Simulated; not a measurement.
# How long does CCSD(T) take for PSe3?

PSe3 has 4 atoms, and is taken here as neutral and with spin multiplicity 2. A run at the CCSD(T)/def2-SVP level (114 basis functions) took 26 s, on 4 threads of an Intel Xeon 6975P-C (Granite Rapids), building on an earlier run.

Neighbour distances: Se–Se 2.21 to 2.69 Å, P–Se 2.05 Å. Single points, run with an electronic-structure code. Settings: unrestricted; no search from other starts; started from an earlier run. Each one ran with 4 threads of an Intel Xeon 6975P-C (Granite Rapids).
- PBE-D4 (def2-TZVP, 181 functions; also forces): 3.3 s; energy −7544.81139 hartree, dipole 1.29 D
- r²SCAN-D4 (def2-TZVP, 181 functions): 4.9 s; energy −7545.96822 hartree
- BHLYP-D4 (def2-TZVP, 181 functions): 7.0 s; energy −7545.97468 hartree
- PBE0-D4 (def2-TZVP, 181 functions): 7.0 s; energy −7545.04316 hartree
- PBE-QIDH (def2-TZVP, 181 functions; 32 frozen orbitals): 9.0 s; energy −7543.97495 hartree
- CCSD(T) (def2-SVP, 114 functions; 32 frozen orbitals): 26 s; energy −7540.08005 hartree, correlation energy −0.82610 hartree

No ratio to PBE-D4/def2-TZVP is drawn for the higher levels, since the runs differ in settings. ⟨S²⟩ of the unrestricted determinant reaches 1.94, against 0.75 for a pure spin state. The T1 diagnostic reaches 0.083, so coupled cluster is less dependable here than usual.

The CCSD(T)/def2-SVP run was launched with `dft run in.yaml --threads 4 --pin off --events-out ev --progress --plain --max-ram 8704MiB`.

Each time is the wall time of a single run on a shared host, where other jobs can slow it. The program was a development build of December 2026, and later builds may differ in speed. The results hold for the settings shown, and need not be converged.
